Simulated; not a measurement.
# SiHClF at 6 levels of theory: results, times and hardware

SiHClF has 4 atoms, and is taken here with a charge of −1 and with spin multiplicity 1. A run at the CCSD(T)/def2-TZVPPD level (156 basis functions) took 58 s, on 2 threads of an Arm Neoverse V1.

Neighbour distances: Si–Cl 2.24 Å, F–H 0.95 Å. No bond of normal length joins HF and SiCl, which come within 2.01 Å. Single points, run with an electronic-structure code. Settings: def2-TZVPPD (156 functions). Hardware for each run: 2 threads of an Arm Neoverse V1.

| Method | Energy (hartree) | Correlation energy (hartree) | HOMO–LUMO gap (eV) | Wall time | Notes |
| --- | --- | --- | --- | --- | --- |
| PBE-D4 | −849.78328 | – | – | 4.8 s |  |
| r²SCAN-D4 | −850.10148 | – | – | 11 s |  |
| B3LYP-D4 | −850.25305 | – | – | 7.0 s |  |
| PBE0-D4 | −849.83997 | – | 1.22 | 6.5 s |  |
| ωB97M-V | −850.14255 | – | – | 19 s |  |
| CCSD(T) | −849.13120 | −0.63135 | – | 58 s | 11 frozen orbitals |

On like hardware and at like settings, r²SCAN-D4 took about 2.3 times as long as PBE-D4, ωB97M-V about 4.0 times and CCSD(T) about 12 times. The highest filled level lies above zero in at least one run, where the extra charge is then held only by the finite basis.

The CCSD(T) run was launched with `dft run in.yaml --threads 2 --pin off --events-out ev --progress --plain --max-ram 4352MiB`.

Times are wall-clock times, each measured once on a host shared with other jobs, which makes it rough. The times of the program are those of a development build of December 2026. Unless noted, its times include a search for a lower state from other starts. The results hold for the settings shown, and need not be converged.
